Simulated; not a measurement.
# Timings for CHFGaOS: r²SCAN, CCSD(T) and more

CHFGaOS has 6 atoms, and is taken here with a charge of +1 and with spin multiplicity 1. A run at the CCSD(T)/def2-SVP level (97 basis functions) took 6.3 s, on 1 thread of an AMD EPYC 9R45 (Zen 5). Every run below took under ten seconds.

Neighbour distances include: Ga–O 2.17 Å, C–S 1.73 Å, C–F 1.31 Å, C–O 1.22 Å. Single points, run with an electronic-structure code. Hardware for each run: 1 thread of an AMD EPYC 9R45 (Zen 5).

| Method | Basis | Energy (hartree) | Correlation energy (hartree) | HOMO–LUMO gap (eV) | Wall time | Notes |
| --- | --- | --- | --- | --- | --- | --- |
| PBE0 | def2-TZVPD (226 functions) | −2536.09689 | – | 6.33 | 6.6 s | also forces |
| MP2 | def2-TZVPP (197 functions) | −2534.42192 | −0.97761 | – | 3.6 s | 17 frozen orbitals |
| CCSD(T) | def2-SVP (97 functions) | −2533.63191 | −0.83876 | – | 6.3 s | 17 frozen orbitals |

No ratio to PBE0/def2-TZVPD is drawn for MP2/def2-TZVPP or CCSD(T)/def2-SVP, since the runs differ in settings.

Another geometry was used too. Neighbour distances include: Ga–O 2.16 Å, C–S 1.70 Å, C–F 1.32 Å, C–O 1.22 Å. Single point, run with an electronic-structure code. Settings: def2-SVP (97 functions); no search from other starts. r²SCAN-D4 took 1.2 s on 1 thread of an AMD EPYC 9R45 (Zen 5). Result: energy −2535.92912 hartree, HOMO–LUMO gap 4.90 eV.

The CCSD(T)/def2-SVP run was launched with `dft run input.yaml --threads 1 --pin off --max-ram 2610MiB --events-out events.jsonl --progress --plain --runs-dir runs`.

Times are wall-clock times, each measured once on a shared host, where other jobs can slow it. The program was a development build of December 2026, and later builds may differ in speed. Unless noted, its times include a search for a lower state from other starts. Results belong to these settings; their convergence is not shown here.
